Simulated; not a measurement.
# The cost of calculations on C2H4AlNO

C2H4AlNO (SMILES N=C=C[O][AlH2]) has 9 atoms, and is taken here as neutral and with spin multiplicity 1. A run at the CCSD(T)/def2-TZVPP level (222 basis functions) finished in 1.7 min, on 2 threads of an Arm Neoverse V2.

Neighbour distances include: Al–O 1.70 Å, C–O 1.36 Å, C–N 1.23 Å, C–C 1.31 Å. Single points, computed with an electronic-structure code. Each one ran with 2 threads of an Arm Neoverse V2.

| Method | Basis | Energy (hartree) | Correlation energy (hartree) | HOMO–LUMO gap (eV) | Dipole (D) | Wall time | Notes |
| --- | --- | --- | --- | --- | --- | --- | --- |
| LDA | def2-TZVPP (222 functions) | −448.32467 | – | 2.93 | – | 1.4 s |  |
| BLYP-D4 | def2-TZVPP (222 functions) | −451.05124 | – | 2.96 | – | 2.4 s |  |
| B97M-V | def2-TZVPP (222 functions) | −450.99881 | – | 3.31 | – | 10 s |  |
| r²SCAN-D4 | def2-TZVPP (222 functions) | −450.94056 | – | 3.47 | 1.65 | 5.5 s | also forces |
| HSE06-D4 | def2-TZVPP (222 functions) | −450.71142 | – | 4.11 | – | 3.5 s |  |
| PBE0-D4 | def2-TZVPP (222 functions) | −450.72819 | – | 4.88 | – | 3.1 s |  |
| r²SCAN0-D4 | def2-TZVPP (222 functions) | −450.90190 | – | 5.21 | – | 6.0 s |  |
| B2PLYP | def2-TZVPP (222 functions) | −450.80695 | – | – | – | 6.0 s | 9 frozen orbitals |
| MP2 | def2-QZVPP (418 functions) | −450.24618 | −0.87476 | – | – | 22 s | 9 frozen orbitals |
| RPA@PBE | def2-TZVPP (222 functions) | −450.61113 | −1.31796 | – | – | 6.5 s | 9 frozen orbitals |
| CCSD(T) | def2-TZVPP (222 functions) | −450.23552 | −0.88093 | – | – | 1.7 min | 9 frozen orbitals |

With matching settings and hardware, B2PLYP/def2-TZVPP took about 4.5 times as long as LDA/def2-TZVPP, RPA@PBE/def2-TZVPP about 4.8 times and CCSD(T)/def2-TZVPP about 76 times. No ratio to LDA/def2-TZVPP is drawn for r²SCAN-D4/def2-TZVPP or MP2/def2-QZVPP, since the runs differ in settings.

The CCSD(T)/def2-TZVPP run was launched with `dft run in.yaml --threads 2 --pin off --events-out ev --progress --plain --max-ram 4352MiB`.

Times are wall-clock times, each measured once on a shared host, where other jobs can slow it. The program was a development build of December 2026, and later builds may differ in speed. Unless noted, its times include a search for a lower state from other starts. The results hold for the settings shown, and need not be converged.
